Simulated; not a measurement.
How long does r²SCAN take for PdSb2?

The system is a crystal of composition PdSb2. A relaxation of cell and atoms at the r²SCAN level (12 atoms, 6×6×6 k mesh) finished in 97 s, on 4 threads of an Arm Neoverse V2. Every run below took under five minutes.

Starting cell: 12 atoms, space group Pa-3, edges of 6.567 Å, angles of 90°, 23.60 Å³ per atom. Relaxations of cell and atoms, computed with an electronic-structure code. Settings: a 6×6×6 k mesh; no spin polarisation. Hardware for each run: 4 threads of an Arm Neoverse V2.

Method      Basis        Relaxed volume (Å³/atom)  Gap (eV)  Wall time
PBE-D3(BJ)  PAW, 420 eV  22.64                     none      66 s
PBEsol      PAW, 420 eV  22.51                     none      67 s
r²SCAN      PAW, 500 eV  23.14                     none      97 s

No ratio to PBE-D3(BJ) is drawn for r²SCAN, since the runs differ in settings.

The r²SCAN run was launched with:
    dft run input.yaml --threads 4 --pin off --max-ram 10240MiB --backend cpu --events-out ev --progress --plain --runs-dir out

Each time is the wall time of a single run on a shared host, where other jobs can slow it. The times of the program are those of a development build of December 2026. The results hold for the settings shown, and need not be converged.
